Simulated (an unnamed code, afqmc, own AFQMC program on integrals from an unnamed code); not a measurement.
# The cost of calculations on Ge2H2

Ge2H2 has 4 atoms, and is taken here as neutral and with spin multiplicity 3, which need not be its ground state. A run at the CCSDT(Q)/cc-pVTZ level (114 basis functions) needed 18 s in the unnamed code, on one NVIDIA H100 GPU and 2 threads of an AMD EPYC 7R13 (Zen 3).

Neighbour distances: Ge–Ge 2.41 Å, Ge–H 1.58 Å. The geometry need not be a minimum. Single points, computed with the unnamed code. Settings: unrestricted.

| Method | Basis | Energy (hartree) | Correlation energy (hartree) | Wall time | Hardware | Notes |
| --- | --- | --- | --- | --- | --- | --- |
| PBE | cc-pVTZ (114 functions) | −4154.58328 | – | 2.8 s | 1 × NVIDIA H100 + 2 threads, AMD EPYC 7R13 (Zen 3) |  |
| r²SCAN | cc-pVTZ (114 functions) | −4155.19204 | – | 3.9 s | 1 × NVIDIA H100 + 2 threads, AMD EPYC 7R13 (Zen 3) |  |
| HF | cc-pVDZ (64 functions) | −4151.77272 | – | 2.9 s | 1 thread, AMD EPYC 7R13 (Zen 3) |  |
| B3LYP | cc-pVTZ (114 functions) | −4155.31152 | – | 6.5 s | 1 × NVIDIA H100 + 2 threads, AMD EPYC 7R13 (Zen 3) |  |
| PBE0 | cc-pVTZ (114 functions) | −4154.68671 | – | 6.5 s | 1 × NVIDIA H100 + 2 threads, AMD EPYC 7R13 (Zen 3) |  |
| ωB97M-V | cc-pVTZ (114 functions) | −4154.97152 | – | 14 s | 1 × NVIDIA H100 + 2 threads, AMD EPYC 7R13 (Zen 3) |  |
| B2PLYP | cc-pVTZ (114 functions) | −4154.38318 | – | 8.5 s | 1 × NVIDIA H100 + 2 threads, AMD EPYC 7R13 (Zen 3) | 28 frozen orbitals |
| MP2 | def2-mTZVP (78 functions) | −4151.96243 | −0.13591 | 8.0 s | 1 thread, Intel Xeon Platinum 8259CL (Cascade Lake) | 28 frozen orbitals |
| RPA@PBE | cc-pVTZ (114 functions) | −4152.24979 | −0.38028 | 4.1 s | 1 × NVIDIA H100 + 2 threads, AMD EPYC 7R13 (Zen 3) | 28 frozen orbitals |
| CCSD(T) | cc-pVTZ (114 functions) | −4152.14037 | −0.22433 | 4.7 s | 1 × NVIDIA H100 + 2 threads, AMD EPYC 7R13 (Zen 3) | 28 frozen orbitals |
| CCSDT(Q) | cc-pVTZ (114 functions) | −4152.14286 | −0.22681 | 18 s | 1 × NVIDIA H100 + 2 threads, AMD EPYC 7R13 (Zen 3) | 28 frozen orbitals |

No ratio to PBE/cc-pVTZ is drawn for the higher levels, because of different hardware or settings or searches for a lower state. CCSDT(Q)/cc-pVTZ lies 2.49 millihartree below CCSD(T)/cc-pVTZ. A busy host probably lengthened several of these runs.

The geometry is the same as above. Single point, run with afqmc (an in-house AFQMC program). Settings: cc-pVDZ (64 functions); unrestricted; 10 correlated electrons; integrals made beforehand. AFQMC/HF (phaseless, with the HF trial state; statistical error 1.58 millihartree) result: energy −4151.95875 hartree.

Another geometry was used too. Neighbour distances: Ge–Ge 2.41 Å, Ge–H 1.58 to 1.78 Å. The geometry need not be a minimum. Single points, computed with the unnamed code. Settings: cc-pVDZ (64 functions). Each one ran with 1 thread of an Intel Xeon Platinum 8259CL (Cascade Lake).

| Method | Energy (hartree) | Wall time | Notes |
| --- | --- | --- | --- |
| PBE | −4154.43872 | 2.9 s | unrestricted |
| SC-NEVPT2(4,4) | −4151.91576 | 9.0 s | frozen core; restricted open-shell |

No cost ratio is given, since the runs differ in settings.

The CCSDT(Q)/cc-pVTZ run was launched with `dft run in.yaml --threads 2 --pin off --events-out ev --progress --plain --max-ram 16896MiB --backend cuda --devices 0, --max-vram 18GiB`.

Each time is the wall time of a single run on a host shared with other jobs, which makes it rough. Other jobs may have used the GPU too. The unnamed code was a development build of December 2026, and later builds may differ in speed. Unless noted, its times include a search for a lower state from other starts. Results belong to these settings; their convergence is not shown here.
